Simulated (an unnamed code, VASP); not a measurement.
# Mg32O33: results and run times by method

The system is a supercell of composition Mg32O33. A run at the HSE06 level (65 atoms, 1×1×1 shifted k mesh) took 21 s in the unnamed code, on one NVIDIA H100 GPU and 2 threads of an AMD EPYC 7R13 (Zen 3).

Cell: 65 atoms, edges of 8.429 Å, angles of 90°, 9.21 Å³ per atom. Single points with forces, populations and analysis of states, run with the unnamed code. Settings: a 1×1×1 shifted k mesh; no spin polarisation; symmetry off. Hardware for each run: one NVIDIA H100 GPU and 2 threads of an AMD EPYC 7R13 (Zen 3).
- r²SCAN (plane waves to 500 eV with PAW; also fields on a grid): 7.7 s; gap 6.22 eV, largest force 0.034 eV/Å
- HSE06 (plane waves to 420 eV with PAW): 21 s; gap 7.28 eV, largest force 0.828 eV/Å

No ratio is drawn from the two times, since the runs differ in settings.

The cell is the same as above. Single points with forces and stress, computed with VASP 6.6.1. Settings: a 1×1×1 shifted k mesh; no spin polarisation; symmetry off. Each run used 1 MPI rank on an AMD EPYC 7R13 (Zen 3).
- PBEsol (plane waves to 520 eV with PAW (Mg, O)): gap 5.24 eV, pressure 3.3 GPa, largest force 0.269 eV/Å
- r²SCAN (plane waves to 580 eV with PAW (Mg, O)): gap 6.19 eV, pressure 1.5 GPa, largest force 0.340 eV/Å

The HSE06 run was launched with `dft run in.yaml --threads 2 --pin off --max-ram 19000MiB --runs-dir r --events-out ev --progress --plain --backend cuda --devices 0, --max-vram 18GiB`.

Times are wall-clock times, each measured once on a shared host, where other jobs can slow it. Other jobs may have used the GPU too. The times of the unnamed code are those of a development build of December 2026. Gaps lie between the cell's highest filled and lowest empty level on the k mesh. The 1×1×1 mesh is coarse, and a denser one would cost more. The results hold for the settings shown, and need not be converged.
